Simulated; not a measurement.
# Timings for In5Al3N8: PBEsol and HSE06

The system is a periodic cell of composition In5Al3N8. A run at the HSE06 level (96 atoms, 1×1×1 shifted k mesh) finished in 33 s, on one NVIDIA GB200 GPU and 8 threads of an Arm Neoverse V2.

Cell: 96 atoms, space group P1, edges of 10.100, 11.643 and 10.918 Å, angles of 90°, 13.37 Å³ per atom. Single point with forces, populations and analysis of states, run with an electronic-structure code. Settings: plane waves to 420 eV with PAW; a 1×1×1 shifted k mesh; no spin polarisation; symmetry off. HSE06 took 33 s on one NVIDIA GB200 GPU and 8 threads of an Arm Neoverse V2. Result: gap 3.11 eV, largest force 0.141 eV/Å.

Starting cell: 96 atoms, space group P1, edges of 10.128, 11.695 and 10.873 Å, angles of 90°, 13.42 Å³ per atom. Relaxation of the atoms and part of the cell, computed with an electronic-structure code. Further output: populations. Settings: plane waves to 420 eV with PAW; a 1×1×1 shifted k mesh; no spin polarisation; symmetry off. PBEsol took 6.7 s on one NVIDIA GB200 GPU and 8 threads of an Arm Neoverse V2. Result: relaxed volume 13.37 Å³/atom, gap 2.00 eV.

The HSE06 run was launched with `dft run in.yaml --threads 8 --pin off --max-ram 118750MiB --runs-dir r --events-out ev --progress --plain --backend cuda --devices 0, --max-vram 170GiB`.

Times are wall-clock times, each measured once on a shared host, where other jobs can slow it. Other jobs may have used the GPU too. The times of the program are those of a development build of December 2026. Gaps are read on the k mesh, which can miss the band edges. Results belong to these settings; their convergence is not shown here.
